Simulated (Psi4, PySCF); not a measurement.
What CCSD(T) cost for GePH4

GePH4 (SMILES [PH-][GeH3]) has 6 atoms, and is taken here with a charge of −1 and with spin multiplicity 1. A run at the CCSD(T)/def2-TZVP level (109 basis functions) needed 1.8 min in Psi4, on 1 thread of an Intel Xeon Platinum 8259CL (Cascade Lake).

Neighbour distances: Ge–P 2.22 Å, Ge–H 1.53 to 1.55 Å, P–H 1.36 Å. NMR calculation with field gradients, run with PySCF 2.14.0 (with in-house routines). Settings: pcSseg-1 (85 functions); density fitting; PBE0. Result: mean H shielding 29.46 ppm, HOMO–LUMO gap 5.39 eV.

Another geometry was used too. Neighbour distances: Ge–P 2.21 Å, Ge–H 1.53 to 1.55 Å, P–H 1.37 Å. Single point, computed with Psi4 1.11. Settings: def2-TZVP (109 functions). CCSD(T) (14 frozen orbitals) took 1.8 min on 1 thread of an Intel Xeon Platinum 8259CL (Cascade Lake). Result: energy −2418.90408 hartree, correlation energy −0.46992 hartree.

The CCSD(T)/def2-TZVP run was launched with:
    psi4 --qcschema geh4p.json -n 1 --memory 1600MB

Each time is the wall time of a single run on a host shared with other jobs, which makes it rough. The results hold for the settings shown, and need not be converged.
